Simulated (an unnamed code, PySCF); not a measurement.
# The cost of calculations on C4H2F2O2

C4H2F2O2 (SMILES O=C1C=CC(F)(F)O1) has 10 atoms, and is taken here as neutral and with spin multiplicity 1. A run at the CCSD(T)/def2-SVP level (122 basis functions) finished in 26 s in the unnamed code, on 2 threads of an Intel Xeon at 2.7 GHz.

Neighbour distances: C–F 1.35 Å, C–O 1.19 to 1.39 Å, C–C 1.34 to 1.51 Å, C–H 1.09 Å. Single points, run with the unnamed code. Each run used 2 threads of an Intel Xeon at 2.7 GHz.

| Method | Basis | Energy (hartree) | Correlation energy (hartree) | HOMO–LUMO gap (eV) | Dipole (D) | Wall time | Notes |
| --- | --- | --- | --- | --- | --- | --- | --- |
| PBE0 | def2-SVPD (188 functions) | −502.89087 | – | 6.50 | 4.06 | 6.6 s | also forces |
| MP2 | def2-TZVPP (276 functions) | −503.00884 | −1.55819 | – | – | 12 s | 8 frozen orbitals |
| CCSD(T) | def2-SVP (122 functions) | −502.13539 | −1.29206 | – | – | 26 s | 8 frozen orbitals |

No ratio to PBE0/def2-SVPD is drawn for MP2/def2-TZVPP or CCSD(T)/def2-SVP, since the runs differ in settings.

Another geometry was used too. Neighbour distances: C–F 1.35 Å, C–O 1.18 to 1.38 Å, C–C 1.32 to 1.52 Å, C–H 1.07 Å. NMR calculations, computed with PySCF 2.14.0 (with in-house routines). Settings: density fitting. Hardware for each run: 1 thread of an Arm Neoverse V2.

| Method | Basis | Mean C shielding (ppm) | Mean H shielding (ppm) | HOMO–LUMO gap (eV) |
| --- | --- | --- | --- | --- |
| BP86 | 6-311G** (156 functions) | 40.7 | 25.46 | 3.92 |
| PBE0 | def2-TZVP (260 functions) | 40.6 | 25.03 | 6.58 |

Neighbour distances: C–F 1.35 Å, C–O 1.18 to 1.38 Å, C–C 1.32 to 1.52 Å, C–H 1.07 Å. Single point, computed with the unnamed code. Settings: def2-SVP (122 functions); no search from other starts. r²SCAN-D4 took 2.1 s on 2 threads of an Intel Xeon at 2.7 GHz. Result: energy −503.13647 hartree.

The CCSD(T)/def2-SVP run was launched with `dft run input.yaml --threads 2 --pin off --max-ram 4350MiB --events-out events.jsonl --progress --plain --runs-dir runs`.

Times are wall-clock times, each measured once on a host shared with other jobs, which makes it rough. The unnamed code was a development build of December 2026, and later builds may differ in speed. Unless noted, its times include a search for a lower state from other starts. Results belong to these settings; their convergence is not shown here.
